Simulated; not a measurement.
# The cost of calculations on Ga32P33

The system is a supercell of composition Ga32P33 with a charge of −1 per cell. A run at the HSE06 level (65 atoms, 1×1×1 shifted k mesh) took 35 s, on one NVIDIA GB300 GPU and 8 threads of an Arm Neoverse V2. Every run below took under a minute.

Cell: 65 atoms, edges of 10.877 Å, angles of 90°, 19.80 Å³ per atom. Single points with forces, populations and analysis of states, computed with an electronic-structure code. Settings: a 1×1×1 shifted k mesh; no spin polarisation; symmetry off.

| Method | Basis | Gap (eV) | Largest force (eV/Å) | Wall time | Hardware |
| --- | --- | --- | --- | --- | --- |
| PBE | PAW, 420 eV | 1.27 | 0.052 | 7.2 s | 1 × NVIDIA H100 + 2 threads, AMD EPYC 7R13 (Zen 3) |
| r²SCAN | PAW, 500 eV | 1.48 | 0.423 | 10 s | 1 × NVIDIA H100 + 2 threads, AMD EPYC 7R13 (Zen 3) |
| HSE06 | PAW, 420 eV | 1.87 | 0.292 | 35 s | 1 × NVIDIA GB300 + 8 threads, Arm Neoverse V2 |

No ratio to PBE is drawn for r²SCAN or HSE06, since the runs differ in hardware or settings. The gap is 0.60 eV wider with HSE06 than with PBE.

The HSE06 run was launched with `dft run in.yaml --threads 8 --pin off --max-ram 118750MiB --runs-dir r --events-out ev --progress --plain --backend cuda --devices 0,`.

Times are wall-clock times, each measured once on a host shared with other jobs, which makes it rough. Other jobs may have used the GPU too. The program was a development build of December 2026, and later builds may differ in speed. Gaps lie between the cell's highest filled and lowest empty level on the k mesh. The results hold for the settings shown, and need not be converged.
